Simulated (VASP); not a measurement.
K2C6Bi: results and run times by method

The system is a crystal of composition K2C6Bi. A run at the r²SCAN level (9 atoms, 4×4×4 k mesh) needed 8.8 min in VASP, with 1 MPI rank on an AMD EPYC (Zen 5). Every run below took under ten minutes.

Cell: 9 atoms, space group P-3m1, edges of 5.873, 5.873 and 4.576 Å, angles of 90°, 90° and 60°, 15.19 Å³ per atom. Single points with forces and stress, computed with VASP 6.6.1. Settings: a 4×4×4 k mesh. Hardware for each run: 1 MPI rank on an AMD EPYC (Zen 5).

Method  Basis                        Gap (eV)  Pressure (GPa)  Largest force (eV/Å)  Wall time  Notes
PBEsol  PAW (Bi_d, C, K_sv), 600 eV  none      24.0            5.486                 5.0 min    spin-polarised; also populations and fields on a grid
r²SCAN  PAW (Bi_d, C, K_sv), 660 eV  none      26.7            5.554                 8.8 min    no spin polarisation

No ratio is drawn from the two times, since the runs differ in settings. The forces show that the atoms are well away from equilibrium. The time of r²SCAN includes a first step with PBE, which took 2.2 min.

Each step of the r²SCAN run was launched with:
    mpirun -np 1 vasp_std > vasp.out

Times are wall-clock times, each measured once on a host shared with other jobs, which makes it rough. The results hold for the settings shown, and need not be converged.
